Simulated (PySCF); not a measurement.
# How long does B2PLYP take for C2H6ClNSi?

C2H6ClNSi (SMILES C=CN[SiH2]Cl) has 11 atoms, and is taken here as neutral and with spin multiplicity 3, which need not be its ground state. A run at the B2PLYP/cc-pVDZ level (108 basis functions) finished in 41 s in PySCF, on 1 thread of an Intel Xeon 6975P-C (Granite Rapids). Every run below took under a minute.

Neighbour distances include: Si–Cl 2.06 Å, Si–N 1.71 Å, C–N 1.39 Å, C–C 1.33 Å. Single points, computed with PySCF 2.14.0. Settings: unrestricted. Each one ran with 1 thread of an Intel Xeon 6975P-C (Granite Rapids).

| Method | Basis | Energy (hartree) | Dipole (D) | Wall time | Notes |
| --- | --- | --- | --- | --- | --- |
| HF | 3-21G (65 functions) | −877.54394 | 3.01 | 0.82 s |  |
| B3LYP | 6-31G* (90 functions) | −884.14952 | 2.16 | 33 s |  |
| B2PLYP | cc-pVDZ (108 functions) | −883.73824 | – | 41 s | 13 frozen orbitals |

No ratio to HF/3-21G is drawn for B3LYP/6-31G* or B2PLYP/cc-pVDZ, since the runs differ in settings.

The B2PLYP/cc-pVDZ run was launched with `OMP_NUM_THREADS=1 python input.py`.

Times are wall-clock times, each measured once on a host shared with other jobs, which makes it rough. Results belong to these settings; their convergence is not shown here.
